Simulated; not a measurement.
ZnBSiNH5: results and run times by method

ZnBSiNH5 (SMILES B=[N+]([SiH3])[ZnH]) has 9 atoms, and is taken here with a charge of +1 and with spin multiplicity 1. A run at the r²SCAN-D4/def2-SVP level (102 basis functions) took 2.4 s, on 2 threads of an Arm Neoverse V2. Every run below took under ten seconds.

Neighbour distances include: Zn–N 1.98 Å, Si–N 1.84 Å, B–N 1.28 Å, Zn–H 1.46 Å. Single points, computed with an electronic-structure code. Each run used 2 threads of an Arm Neoverse V2.

Method     Basis                     Energy (hartree)  HOMO–LUMO gap (eV)  Wall time  Notes
r²SCAN-D4  def2-SVP (102 functions)  −2150.75388       5.92                2.4 s      no search from other starts
HF         STO-3G (42 functions)     −2123.73398       –                   0.36 s

No cost ratio is given, since the runs differ in settings.

The r²SCAN-D4/def2-SVP run was launched with:
    dft run input.yaml --threads 2 --pin off --max-ram 4350MiB --events-out events.jsonl --progress --plain --runs-dir runs

Each time is the wall time of a single run on a host shared with other jobs, which makes it rough. The program was a development build of December 2026, and later builds may differ in speed. Unless noted, its times include a search for a lower state from other starts. Results belong to these settings; their convergence is not shown here.
